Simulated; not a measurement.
# Timings for C3H6B2N2: r²SCAN, CCSD(T) and more

C3H6B2N2 (SMILES Bc1cncn1B) has 13 atoms, and is taken here as neutral and with spin multiplicity 1. A run at the CCSD(T)/def2-SVP level (128 basis functions) needed 8.4 s, on 2 threads of an Intel Xeon 6975P-C (Granite Rapids). Every run below took under ten seconds.

Neighbour distances include: C–N 1.31 to 1.42 Å, C–C 1.39 Å, B–N 1.43 Å, B–C 1.52 Å. Single points, computed with an electronic-structure code. Each one ran with 2 threads of an Intel Xeon 6975P-C (Granite Rapids).

| Method | Basis | Energy (hartree) | Correlation energy (hartree) | Wall time | Notes |
| --- | --- | --- | --- | --- | --- |
| MP2 | def2-TZVPP (301 functions) | −276.53514 | −1.06307 | 7.2 s | 7 frozen orbitals |
| CCSD(T) | def2-SVP (128 functions) | −276.12274 | −0.95696 | 8.4 s | 7 frozen orbitals |

No cost ratio is given, since the runs differ in settings.

Another geometry was used too. Neighbour distances include: C–N 1.30 to 1.41 Å, C–C 1.38 Å, B–N 1.42 Å, B–C 1.52 Å. Single point, run with an electronic-structure code. Settings: def2-SVP (128 functions); no search from other starts. r²SCAN-D4 took 1.2 s on 2 threads of an Intel Xeon 6975P-C (Granite Rapids). Result: energy −276.75664 hartree, HOMO–LUMO gap 3.86 eV.

The CCSD(T)/def2-SVP run was launched with `dft run input.yaml --threads 2 --pin off --max-ram 5220MiB --events-out events.jsonl --progress --plain --runs-dir runs`.

Each time is the wall time of a single run on a host shared with other jobs, which makes it rough. The program was a development build of December 2026, and later builds may differ in speed. Unless noted, its times include a search for a lower state from other starts. Results belong to these settings; their convergence is not shown here.
